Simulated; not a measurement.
# What PBE and CCSD(T) cost for Au2Cu

Au2Cu has 3 atoms, and is taken here as neutral and with spin multiplicity 4, which need not be its ground state. A run at the CCSD(T)/def2-TZVP level (125 basis functions) took 25 s, on 4 threads of an Arm Neoverse V2, building on an earlier run. Every run below took under a minute.

Neighbour distances: Au–Au 2.63 Å, Au–Cu 2.48 Å. Single points, run with an electronic-structure code. Settings: def2-TZVP (125 functions); unrestricted; core potential; started from an earlier run. Each one ran with 4 threads of an Arm Neoverse V2.

| Method | Energy (hartree) | Correlation energy (hartree) | Wall time | Notes |
| --- | --- | --- | --- | --- |
| BLYP-D4 | −1912.04554 | – | 2.9 s | no search from other starts |
| PBE-D4 | −1911.81294 | – | 2.8 s | no search from other starts |
| B97M-V | −1911.59024 | – | 11 s | no search from other starts |
| r²SCAN-D4 | −1912.07271 | – | 6.5 s | no search from other starts |
| HF | −1908.51694 | – | 2.4 s | no search from other starts |
| PBE0-D4 | −1911.69801 | – | 8.5 s |  |
| r²SCAN0-D4 | −1911.88489 | – | 13 s | no search from other starts |
| PBE-QIDH | −1911.01248 | – | 8.5 s | 9 frozen orbitals; no search from other starts |
| RPA@PBE | −1909.99618 | −1.64640 | 4.7 s | 9 frozen orbitals; no search from other starts |
| CCSD(T) | −1909.65684 | −1.13990 | 25 s | 9 frozen orbitals; no search from other starts |

No ratio to PBE-D4 is drawn for the higher levels, because of different settings or a start from an earlier run.

The CCSD(T) run was launched with `dft run in.yaml --threads 4 --pin off --events-out ev --progress --plain --max-ram 3916MiB`.

Times are wall-clock times, each measured once on a shared host, where other jobs can slow it. The program was a development build of December 2026, and later builds may differ in speed. Unless noted, its times include a search for a lower state from other starts. Results belong to these settings; their convergence is not shown here.
